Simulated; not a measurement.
# Timings for CsCaH3: PBE, RPA@PBE and more

The system is a crystal of composition CsCaH3. A run at the RPA@PBE level (5 atoms, 2×2×2 k mesh) needed 17 s, on 32 threads of an Intel Xeon 6975P-C (Granite Rapids). Every run below took under a minute.

Cell: 5 atoms, space group Pm-3m, edges of 4.604 Å, angles of 90°, 19.52 Å³ per atom. Single points with forces and stress, run with an electronic-structure code. Settings: no spin polarisation.

| Method | Basis | k mesh | Gap (eV) | Pressure (GPa) | Wall time | Hardware | Notes |
| --- | --- | --- | --- | --- | --- | --- | --- |
| PBE | PAW, 420 eV | 6×6×6 | 3.14 | 0.3 | 1.4 s | 2 threads, Arm Neoverse V1 | also bands on a path |
| PBEsol | PAW, 420 eV | 4×4×4 | 2.94 | −1.0 | 0.86 s | 4 threads, Arm Neoverse N1 |  |
| r²SCAN | PAW, 500 eV | 4×4×4 | 3.64 | 0.0 | 2.2 s | 2 threads, Arm Neoverse V1 |  |
| HSE06 | PAW, 420 eV | 4×4×4 | 4.31 | 0.1 | 20 s | 4 threads, Arm Neoverse N1 |  |
| PBE0 | PAW, 420 eV | 4×4×4 | 5.03 | 0.1 | 22 s | 4 threads, Arm Neoverse V1 | also bands on a path |

No ratio to PBE is drawn for r²SCAN, HSE06 or PBE0, since the runs differ in hardware or settings. From PBEsol to HSE06 the gap goes from 2.94 to 4.31 eV.

Another cell: 5 atoms, space group Pm-3m, edges of 4.621 Å, angles of 90°, 19.74 Å³ per atom. Single points, run with an electronic-structure code. Settings: no spin polarisation.

| Method | Basis | k mesh | Gap (eV) | Pressure (GPa) | Wall time | Hardware | Notes |
| --- | --- | --- | --- | --- | --- | --- | --- |
| PBE | PAW, 420 eV | 4×4×4 | 3.16 | 0.0 | 1.3 s | 1 thread, Arm Neoverse V1 | also forces and stress |
| RPA@PBE | norm-conserving potentials, 980 eV | 2×2×2 | – | – | 17 s | 32 threads, Intel Xeon 6975P-C (Granite Rapids) | response to 140 eV, extrapolated |

No ratio is drawn from the two times, since the runs differ in hardware and settings.

The starting cell is the same as just above. Relaxations of cell and atoms, computed with an electronic-structure code. Settings: a 6×6×6 k mesh; no spin polarisation.

| Method | Basis | Relaxed volume (Å³/atom) | Gap (eV) | Wall time | Hardware |
| --- | --- | --- | --- | --- | --- |
| PBE-D4 | PAW, 420 eV | 19.23 | 3.13 | 4.5 s | 2 threads, Arm Neoverse V2 |
| r²SCAN | PAW, 500 eV | 19.52 | 3.64 | 4.2 s | 4 threads, Arm Neoverse V1 |

No cost ratio is given, since the runs differ in hardware and settings.

The RPA@PBE run was launched with `dft run input.yaml --threads 32 --backend cpu --events-out ev --progress --plain --runs-dir out`.

Times are wall-clock times, each measured once, in some cases on a host shared with other jobs. The program was a development build of December 2026, and later builds may differ in speed. Gaps are read on the k mesh, which can miss the band edges. Results belong to these settings; their convergence is not shown here.
